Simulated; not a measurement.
How long does r²SCAN take for SiCl4?

The system is a crystal of composition SiCl4. A relaxation of cell and atoms at the r²SCAN level (20 atoms, 2×4×2 k mesh) needed 77 s, on 4 threads of an Arm Neoverse V2. Every run below took under ten minutes.

Starting cell: 20 atoms, space group P2_1/c, edges of 9.791, 6.439 and 9.892 Å, angles of 90°, 103.3° and 90°, 30.34 Å³ per atom. Relaxations of cell and atoms, computed with an electronic-structure code. Settings: no spin polarisation. Hardware for each run: 4 threads of an Arm Neoverse V2.

Method  Basis        k mesh  Relaxed volume (Å³/atom)  Gap (eV)  Wall time
PBE     PAW, 420 eV  4×4×4   40.29                     5.51      6.8 min
r²SCAN  PAW, 500 eV  2×4×2   30.63                     6.30      77 s

No ratio is drawn from the two times, since the runs differ in settings.

The r²SCAN run was launched with:
    dft run input.yaml --threads 4 --pin off --max-ram 8192MiB --backend cpu --events-out ev --progress --plain --runs-dir out

Times are wall-clock times, each measured once on a shared host, where other jobs can slow it. The times of the program are those of a development build of December 2026. Gaps are read on the k mesh, which can miss the band edges. The results hold for the settings shown, and need not be converged.
